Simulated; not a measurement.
# What PBE and B3LYP cost for C28H12N4Ni

C28H12N4Ni has 45 atoms, and is taken here with a charge of −1 and with spin multiplicity 2. A run at the B3LYP-D4/def2-SVP level (539 basis functions) took 13 s, on one NVIDIA H100 GPU and 2 threads of an AMD EPYC 7R13 (Zen 3), building on an earlier run. Every run below took under a minute.

Neighbour distances: Ni–N 1.97 Å, C–N 1.38 Å, C–C 1.23 to 1.44 Å, C–H 1.08 to 1.09 Å. Single points, run with an electronic-structure code. Settings: def2-SVP (539 functions); unrestricted; no search from other starts; density fitting; started from an earlier run. Each run used one NVIDIA H100 GPU and 2 threads of an AMD EPYC 7R13 (Zen 3).
- PBE-D4: 17 s; energy −2798.63282 hartree
- r²SCAN-D4: 18 s; energy −2799.62905 hartree
- B3LYP-D4: 13 s; energy −2800.48446 hartree
- CAM-B3LYP-D4: 18 s; energy −2799.75951 hartree
- ωB97X-V: 26 s; energy −2799.79019 hartree

No ratio to PBE-D4 is drawn for the higher levels, because of a start from an earlier run. ⟨S²⟩ of the unrestricted determinant reaches 1.20, against 0.75 for a pure spin state.

The B3LYP-D4 run was launched with `dft run in.yaml --threads 2 --pin off --events-out ev --progress --plain --max-ram 22528MiB --backend cuda --devices 0, --max-vram 18GiB`.

Times are wall-clock times, each measured once on a host shared with other jobs, which makes it rough. Other jobs may have used the GPU too. The times of the program are those of a development build of December 2026. The results hold for the settings shown, and need not be converged.
